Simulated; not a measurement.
# What PBE and CCSD(T) cost for C2H2NSi

C2H2NSi has 6 atoms, and is taken here with a charge of +1 and with spin multiplicity 1. A run at the CCSD(T)/def2-TZVPP level (163 basis functions) needed 22 s, on 2 threads of an Arm Neoverse V2.

Neighbour distances include: Si–C 1.87 Å, C–N 1.29 to 1.38 Å, C–C 1.37 Å, Si–H 1.52 Å. Single points, computed with an electronic-structure code. Settings: def2-TZVPP (163 functions). Hardware for each run: 2 threads of an Arm Neoverse V2.
- PBE-D4: 1.6 s; energy −420.96860 hartree
- r²SCAN-D4: 3.2 s; energy −421.16383 hartree
- B3LYP-D4: 2.1 s; energy −421.29711 hartree
- PBE0-D4: 2.0 s; energy −420.99279 hartree, HOMO–LUMO gap 4.71 eV
- ωB97M-V: 7.0 s; energy −421.21355 hartree
- CCSD(T) (8 frozen orbitals): 22 s; energy −420.54427 hartree, correlation energy −0.61067 hartree

On like hardware and at like settings, r²SCAN-D4 took about 2.0 times as long as PBE-D4, ωB97M-V about 4.5 times and CCSD(T) about 14 times.

The CCSD(T) run was launched with `dft run in.yaml --threads 2 --pin off --events-out ev --progress --plain --max-ram 4352MiB`.

Each time is the wall time of a single run on a shared host, where other jobs can slow it. The program was a development build of December 2026, and later builds may differ in speed. Unless noted, its times include a search for a lower state from other starts. The results hold for the settings shown, and need not be converged.
